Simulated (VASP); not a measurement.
# How long does r²SCAN take for Re2C?

The system is a crystal of composition Re2C. A relaxation of cell and atoms at the r²SCAN level (6 atoms, 15×15×4 k mesh) took 25 min in VASP, with 1 MPI rank on an AMD EPYC (Zen 5).

Starting cell: 6 atoms, space group P6_3/mmc, edges of 2.856, 2.856 and 9.863 Å, angles of 90°, 90° and 120°, 11.61 Å³ per atom. Relaxations of cell and atoms, computed with VASP 6.6.1. Settings: no spin polarisation.

| Method | Basis | k mesh | Relaxed volume (Å³/atom) | Gap (eV) | Wall time | Hardware |
| --- | --- | --- | --- | --- | --- | --- |
| PBEsol | PAW (C, Re), 600 eV | 24×24×6 | 11.44 | none | 31 min | 1 MPI rank, AMD EPYC (Zen 5) |
| r²SCAN | PAW (C, Re), 600 eV | 15×15×4 | 11.56 | none | 25 min | 1 MPI rank, AMD EPYC (Zen 5) |
| r²SCAN | PAW (C, Re), 660 eV | 18×18×4 | 11.56 | none | 62 min | 1 MPI rank, Intel Xeon |

No ratio to PBEsol is drawn for r²SCAN (15×15×4 mesh) or r²SCAN (18×18×4 mesh), since the runs differ in hardware or settings. The time of r²SCAN (15×15×4 mesh) includes a first step with PBE, which took 2.0 min. The time of r²SCAN (18×18×4 mesh) includes a first relaxation with PBE, which took 14 min.

Each step of the r²SCAN (15×15×4 mesh) run was launched with `mpirun -np 1 vasp_std > vasp.out`.

Each time is the wall time of a single run on a host shared with other jobs, which makes it rough. Results belong to these settings; their convergence is not shown here.
